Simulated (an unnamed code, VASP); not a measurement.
# The cost of calculations on NaAl15N16

The system is a supercell of composition NaAl15N16 with a charge of −2 per cell. A run at the HSE06 level (32 atoms, 1×1×1 shifted k mesh) needed 12 s in the unnamed code, on 8 threads of an Arm Neoverse V2, building on an earlier run.

Cell: 32 atoms, edges of 6.260, 6.260 and 10.035 Å, angles of 90°, 90° and 120°, 10.64 Å³ per atom. Single points with forces, computed with the unnamed code. Settings: a 1×1×1 shifted k mesh; no spin polarisation. Each one ran with 8 threads of an Arm Neoverse V2.

| Method | Basis | Gap (eV) | Largest force (eV/Å) | Wall time | Notes |
| --- | --- | --- | --- | --- | --- |
| PBE | PAW (an earlier set), 550 eV | 4.25 | 0.026 | 2.2 s |  |
| r²SCAN | PAW (an earlier set), 500 eV | 4.83 | 0.149 | 3.2 s |  |
| HSE06 | PAW (an earlier set), 420 eV | 5.64 | 0.131 | 12 s | started from an earlier run; also populations and analysis of states |

No ratio to PBE is drawn for r²SCAN or HSE06, since the runs differ in settings.

The cell is the same as above. Single points with forces and stress, computed with VASP 6.6.1. Settings: a 1×1×1 shifted k mesh; no spin polarisation; symmetry off. Hardware for each run: 1 MPI rank on an AMD EPYC (Zen 5).

| Method | Basis | Largest force (eV/Å) | Notes |
| --- | --- | --- | --- |
| PBE | PAW (Al, N, Na_pv), 520 eV | 0.043 |  |
| r²SCAN | PAW (Al, N, Na_pv), 580 eV | 0.159 | also fields on a grid |
| HSE06 | PAW (Al, N, Na_pv), 520 eV | 0.168 | PRECFOCK = Fast; also fields on a grid |

The HSE06 (unnamed code) run was launched with `dft run input.yaml --threads 8 --pin off --max-ram 19783MiB --backend cpu --events-out ev --progress --plain --runs-dir out`.

Each time is the wall time of a single run on a host shared with other jobs, which makes it rough. The times of the unnamed code are those of a development build of December 2026. Gaps lie between the cell's highest filled and lowest empty level on the k mesh. The 1×1×1 mesh is coarse, and a denser one would cost more. Results belong to these settings; their convergence is not shown here.
